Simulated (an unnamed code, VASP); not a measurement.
# Timings for ErNiHg2SbSe2: r²SCAN

The system is an interface cell of composition ErNiHg2SbSe2. A run at the r²SCAN+U level (7 atoms, 5×5×2 k mesh) finished in 27 min in the unnamed code, on 2 threads of an Arm Neoverse V1, building on an earlier run.

Cell: 7 atoms, edges of 4.382, 4.393 and 11.610 Å, angles of 90.4°, 90.3° and 58.6°. Single point with forces, stress, DOS, Bader charges, populations and fields on a grid, computed with the unnamed code. Settings: plane waves to 500 eV with PAW; a 5×5×2 k mesh; spin-polarised; started from an earlier run. r²SCAN+U (U = 2.04 eV on Er) took 27 min on 2 threads of an Arm Neoverse V1. Result: no gap, net moment 3.62 μB.

Another structure of this composition: 7 atoms, edges of 4.315, 4.313 and 11.955 Å, angles of 79.5°, 89.7° and 59.8°. Single point with forces, stress and populations, run with VASP 6.6.1. Settings: plane waves to 520 eV with PAW (Er, Hg, Ni, Sb, Se); a 5×5×2 shifted k mesh; spin-polarised; PBE. Result: no gap, largest force 0.043 eV/Å, net moment 2.60 μB.

The r²SCAN+U run was launched with `dft run input.yaml --threads 2 --pin off --max-ram 5120MiB --backend cpu --events-out ev --progress --plain --runs-dir out`.

Each time is the wall time of a single run on a host shared with other jobs, which makes it rough. The times of the unnamed code are those of a development build of December 2026. Some runs may not have reached the lowest state. The results hold for the settings shown, and need not be converged.
